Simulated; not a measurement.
Timings for MgGe64: PBE, HSE06 and more

The system is a supercell of composition MgGe64 with a charge of +2 per cell. A run at the HSE06 level (65 atoms, 1×1×1 k mesh) took 1.8 min, on one NVIDIA H100 GPU and 2 threads of an AMD EPYC 7R13 (Zen 3). Every run below took under five minutes.

Cell: 65 atoms, edges of 11.351 Å, angles of 90°, 22.50 Å³ per atom. Single points with forces, populations and analysis of states, run with an electronic-structure code. Settings: no spin polarisation. Each one ran with one NVIDIA H100 GPU and 2 threads of an AMD EPYC 7R13 (Zen 3).

Method  Basis        k mesh         Gap (eV)  Largest force (eV/Å)  Wall time  Notes
PBE     PAW, 420 eV  1×1×1 shifted  0.54      0.018                 9.9 s      symmetry off
PBEsol  PAW, 420 eV  1×1×1          none      0.247                 8.5 s
r²SCAN  PAW, 500 eV  1×1×1 shifted  0.86      0.073                 14 s       symmetry off
HSE06   PAW, 420 eV  1×1×1          0.59      0.333                 1.8 min

No ratio to PBE is drawn for r²SCAN or HSE06, since the runs differ in settings. HSE06 gives a gap of 0.59 eV where PBEsol gives none.

The HSE06 run was launched with:
    dft run in.yaml --threads 2 --pin off --max-ram 30400MiB --runs-dir r --events-out ev --progress --plain --backend cuda --devices 0, --max-vram 18GiB

Each time is the wall time of a single run on a host shared with other jobs, which makes it rough. Other jobs may have used the GPU too. The program was a development build of December 2026, and later builds may differ in speed. Gaps lie between the cell's highest filled and lowest empty level on the k mesh. The 1×1×1 mesh is coarse, and a denser one would cost more. Results belong to these settings; their convergence is not shown here.
